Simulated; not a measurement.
# Timings for C2H5F2InO: HF and r²SCAN

C2H5F2InO (SMILES CC(F)[O][InH][F]) has 11 atoms, and is taken here as neutral and with spin multiplicity 1. A run at the r²SCAN-D4/def2-SVP level (121 basis functions) took 3.3 s, on 2 threads of an Arm Neoverse V2. Every run below took under ten seconds.

Neighbour distances include: In–F 1.95 Å, In–O 2.03 Å, C–F 1.46 Å, C–O 1.34 Å. Single points, run with an electronic-structure code. Each one ran with 2 threads of an Arm Neoverse V2.
- r²SCAN-D4 (def2-SVP, 121 functions; no search from other starts; core potential): 3.3 s; energy −543.92971 hartree, HOMO–LUMO gap 4.90 eV
- HF (STO-3G, 57 functions): 0.83 s; energy −6030.55420 hartree

No cost ratio is given, since the runs differ in settings.

The r²SCAN-D4/def2-SVP run was launched with `dft run input.yaml --threads 2 --pin off --max-ram 5220MiB --events-out events.jsonl --progress --plain --runs-dir runs`.

Times are wall-clock times, each measured once on a host shared with other jobs, which makes it rough. The times of the program are those of a development build of December 2026. Unless noted, its times include a search for a lower state from other starts. Results belong to these settings; their convergence is not shown here.
